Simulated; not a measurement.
# How long does r²SCAN take for CH2CaSi?

CH2CaSi has 5 atoms, and is taken here as neutral and with spin multiplicity 1. A run at the r²SCAN-D4/def2-SVP level (66 basis functions) needed 6.7 s, on 1 thread of an Intel Xeon at 2.5 GHz (Skylake/Cascade Lake).

Neighbour distances: Ca–Si 2.67 Å, Si–C 1.78 Å, C–H 1.08 to 1.10 Å. Single points, run with an electronic-structure code. Each one ran with 1 thread of an Intel Xeon at 2.5 GHz (Skylake/Cascade Lake).

| Method | Basis | Energy (hartree) | Wall time | Notes |
| --- | --- | --- | --- | --- |
| r²SCAN-D4 | def2-SVP (66 functions) | −1005.98477 | 6.7 s | no search from other starts |
| HF | STO-3G (29 functions) | −993.99496 | 2.0 s |  |

No ratio is drawn from the two times, since the runs differ in settings. A busy host probably lengthened the run of r²SCAN-D4/def2-SVP.

The r²SCAN-D4/def2-SVP run was launched with `dft run input.yaml --threads 1 --pin off --max-ram 2610MiB --events-out events.jsonl --progress --plain --runs-dir runs`.

Times are wall-clock times, each measured once on a shared host, where other jobs can slow it. The program was a development build of December 2026, and later builds may differ in speed. Unless noted, its times include a search for a lower state from other starts. The results hold for the settings shown, and need not be converged.
